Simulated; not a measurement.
# What PBE and r²SCAN cost for Fe2Ge

The system is a crystal of composition Fe2Ge. A relaxation of cell and atoms at the r²SCAN level (6 atoms, 12×12×8 k mesh) took 8.5 min, on 2 threads of an Arm Neoverse V2. Every run below took under ten minutes.

Starting cell: 6 atoms, space group P6_3/mmc, edges of 4.133, 4.133 and 5.009 Å, angles of 90°, 90° and 120°, 12.35 Å³ per atom. Relaxations of cell and atoms, run with an electronic-structure code. Further output: populations. Settings: a 12×12×8 k mesh; spin-polarised.

| Method | Basis | Relaxed volume (Å³/atom) | Gap (eV) | Net moment (μB) | Wall time | Hardware | Notes |
| --- | --- | --- | --- | --- | --- | --- | --- |
| LDA | PAW, 420 eV | 11.21 | none | 6.19 | 9.3 min | 2 threads, Intel Xeon at 2.7 GHz |  |
| PBE | PAW, 420 eV | 12.28 | none | 7.70 | 4.4 min | 2 threads, Intel Xeon at 2.7 GHz |  |
| r²SCAN | PAW, 500 eV | 12.42 | none | 9.58 | 8.5 min | 2 threads, Arm Neoverse V2 | also fields on a grid |

No ratio to PBE is drawn for r²SCAN, since the runs differ in hardware and settings.

The r²SCAN run was launched with `dft run input.yaml --threads 2 --pin off --max-ram 5120MiB --backend cpu --events-out ev --progress --plain --runs-dir out`.

Times are wall-clock times, each measured once on a shared host, where other jobs can slow it. The times of the program are those of a development build of December 2026. With spin, its times can include a search for a lower state. Some runs may not have reached the lowest state. Results belong to these settings; their convergence is not shown here.
